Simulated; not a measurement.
# The cost of calculations on SiH6O3

SiH6O3 has 10 atoms, and is taken here as neutral and with spin multiplicity 1. A geometry optimisation at the r²SCANh-D4/def2-SVP level (90 basis functions) needed 29 s, on 2 threads of an Arm Neoverse V2. Every run below took under a minute.

Neighbour distances at the start: Si–O 1.66 to 1.68 Å, Si–H 1.47 to 1.48 Å, O–H 0.96 to 0.98 Å. No bond of normal length joins SiH4O2 and H2O, which come within 1.87 Å. Geometry optimisation, computed with an electronic-structure code. Settings: def2-SVP (90 functions). r²SCANh-D4 took 29 s on 2 threads of an Arm Neoverse V2. Result: energy −518.42777 hartree, dipole 2.70 D.

Neighbour distances at the start: Si–O 1.66 to 1.67 Å, Si–H 1.47 to 1.50 Å, O–H 0.96 to 0.98 Å. No bond of normal length joins SiH4O2 and H2O, which come within 1.87 Å. Geometry optimisation, run with an electronic-structure code. Settings: def2-SVP (90 functions). r²SCAN-D4 took 58 s on 2 threads of an Arm Neoverse V1. Result: energy −518.43871 hartree, dipole 3.80 D.

The r²SCANh-D4 run was launched with `dft run input.yaml --threads 2 --pin off --max-ram 3072MiB --backend cpu --events-out ev --progress --plain --runs-dir out`.

Times are wall-clock times, each measured once on a host shared with other jobs, which makes it rough. The times of the program are those of a development build of December 2026. Unless noted, its times include a search for a lower state from other starts. Results belong to these settings; their convergence is not shown here.
